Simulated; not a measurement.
# Timings for InP3: PBE and r²SCAN

The system is a crystal of composition InP3. A relaxation of cell and atoms at the r²SCAN level (4 atoms, 4×4×4 k mesh) finished in 17 s, on 1 thread of an Arm Neoverse V2. Every run below took under a minute.

Starting cell: 4 atoms, space group Fm-3m, edges of 4.930 Å, angles of 60°, 21.18 Å³ per atom. Relaxations of cell and atoms, computed with an electronic-structure code. Settings: a 4×4×4 k mesh; no spin polarisation.

| Method | Basis | Relaxed volume (Å³/atom) | Gap (eV) | Wall time | Hardware |
| --- | --- | --- | --- | --- | --- |
| PBE | PAW, 420 eV | 17.03 | none | 3.2 s | 1 thread, Intel Xeon 6975P-C (Granite Rapids) |
| r²SCAN | PAW, 500 eV | 16.93 | none | 17 s | 1 thread, Arm Neoverse V2 |

No ratio is drawn from the two times, since the runs differ in hardware and settings.

The r²SCAN run was launched with `dft run input.yaml --threads 1 --pin off --max-ram 3072MiB --backend cpu --events-out ev --progress --plain --runs-dir out`.

Each time is the wall time of a single run on a host shared with other jobs, which makes it rough. The program was a development build of December 2026, and later builds may differ in speed. Results belong to these settings; their convergence is not shown here.
